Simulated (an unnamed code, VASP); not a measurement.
# Timings for Ga3C: PBE and r²SCAN

The system is a crystal of composition Ga3C. A relaxation of cell and atoms at the r²SCAN level (4 atoms, 12×12×12 k mesh) took 23 min in VASP, with 1 MPI rank on an Intel Xeon.

Starting cell: 4 atoms, space group Pm-3m, edges of 3.891 Å, angles of 90°, 14.73 Å³ per atom. Relaxation of cell and atoms, computed with VASP 6.6.1. Settings: plane waves to 660 eV with PAW (C, Ga_d); a 12×12×12 k mesh; no spin polarisation. r²SCAN took 23 min with 1 MPI rank on an Intel Xeon. Result: relaxed volume 14.47 Å³/atom, no gap.

The time of r²SCAN includes a first relaxation with PBE, which took 7.6 min.

Starting cell: 4 atoms, space group Pm-3m, edges of 4.239 Å, angles of 90°, 19.04 Å³ per atom. Relaxation of cell and atoms, computed with the unnamed code. Settings: plane waves to 420 eV with PAW; a 12×12×12 k mesh; no spin polarisation; PBE. Result: relaxed volume 20.45 Å³/atom, no gap.

Each step of the r²SCAN run was launched with `mpirun -np 1 vasp_std > vasp.out`.

Each time is the wall time of a single run on a shared host, where other jobs can slow it. The unnamed code was a development build of December 2026. Results belong to these settings; their convergence is not shown here.
